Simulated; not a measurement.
# LuPb2S3I: results and run times by method

The system is a crystal of composition LuPb2S3I. A run at the r²SCAN level (14 atoms, 8×4×2 k mesh) took 3.2 min, on 1 thread of an Intel Xeon Platinum 8375C (Ice Lake).

Cell: 14 atoms, space group Pmc2_1, edges of 4.088, 7.340 and 13.830 Å, angles of 90°, 29.64 Å³ per atom. Single points with forces and stress, run with an electronic-structure code. Settings: no spin polarisation. Each run used 1 thread of an Intel Xeon Platinum 8375C (Ice Lake).
- PBE (plane waves to 420 eV with PAW; 4×2×1 mesh): 16 s; gap 1.39 eV, pressure 0.0 GPa, largest force 0.046 eV/Å
- r²SCAN (plane waves to 500 eV with PAW; 8×4×2 mesh): 3.2 min; gap 1.65 eV, pressure −0.9 GPa, largest force 0.093 eV/Å

No cost ratio is given, since the runs differ in settings.

The r²SCAN run was launched with `dft run input.yaml --threads 1 --pin off --max-ram 2560MiB --backend cpu --events-out ev --progress --plain --runs-dir out`.

Times are wall-clock times, each measured once on a shared host, where other jobs can slow it. The program was a development build of December 2026, and later builds may differ in speed. Gaps are read on the k mesh, which can miss the band edges. Results belong to these settings; their convergence is not shown here.
